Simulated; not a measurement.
# Timings for Nb3Sn2S2: PBE and r²SCAN

The system is a crystal of composition Nb3Sn2S2. A run at the r²SCAN level (7 atoms, 6×6×6 k mesh) finished in 27 s, on 1 thread of an AMD EPYC 7R43 (Zen 3). Every run below took under five minutes.

Cell: 7 atoms, space group R-3m, edges of 5.969 Å, angles of 59°, 21.01 Å³ per atom. Single points with forces and stress, computed with an electronic-structure code. Settings: a 6×6×6 k mesh; no spin polarisation. Hardware for each run: 1 thread of an AMD EPYC 7R43 (Zen 3).

| Method | Basis | Gap (eV) | Pressure (GPa) | Largest force (eV/Å) | Wall time | Notes |
| --- | --- | --- | --- | --- | --- | --- |
| PBE | PAW, 420 eV | none | 0.0 | 0.005 | 2.5 min | also bands on a path, DOS, Bader charges and populations |
| r²SCAN | PAW, 500 eV | none | −0.9 | 0.084 | 27 s |  |

No cost ratio is given, since the runs differ in settings.

The r²SCAN run was launched with `dft run input.yaml --threads 1 --pin off --max-ram 2560MiB --backend cpu --events-out ev --progress --plain --runs-dir out`.

Each time is the wall time of a single run on a host shared with other jobs, which makes it rough. The times of the program are those of a development build of December 2026. The results hold for the settings shown, and need not be converged.
